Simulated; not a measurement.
# Hf7AsHO16 at 3 levels of theory: results, times and hardware

The system is a supercell of composition Hf7AsHO16. A run at the HSE06 level (25 atoms, 1×1×1 shifted k mesh) needed 8.1 s, on one NVIDIA H100 GPU and 2 threads of an AMD EPYC 7R13 (Zen 3), building on an earlier run. Every run below took under ten seconds.

Cell: 25 atoms, edges of 7.192, 7.352 and 7.330 Å, angles of 58.7°, 60.8° and 60.5°, 10.95 Å³ per atom. Single points with forces, run with an electronic-structure code. Settings: a 1×1×1 shifted k mesh; no spin polarisation. Each one ran with one NVIDIA H100 GPU and 2 threads of an AMD EPYC 7R13 (Zen 3).
- PBE (plane waves to 550 eV with PAW (an earlier set)): 3.1 s; gap 3.91 eV, largest force 0.025 eV/Å
- r²SCAN (plane waves to 500 eV with PAW (an earlier set)): 7.3 s; gap 4.29 eV, largest force 0.579 eV/Å
- HSE06 (plane waves to 420 eV with PAW (an earlier set); started from an earlier run; also populations and analysis of states): 8.1 s; gap 5.29 eV, largest force 0.711 eV/Å

No ratio to PBE is drawn for r²SCAN or HSE06, since the runs differ in settings. At one k point in this cell, the results of HSE06 may be off.

Each time is the wall time of a single run on a host shared with other jobs, which makes it rough. Other jobs may have used the GPU too. The times of the program are those of a development build of December 2026. Gaps lie between the cell's highest filled and lowest empty level on the k mesh. The 1×1×1 mesh is coarse, and a denser one would cost more. The results hold for the settings shown, and need not be converged.
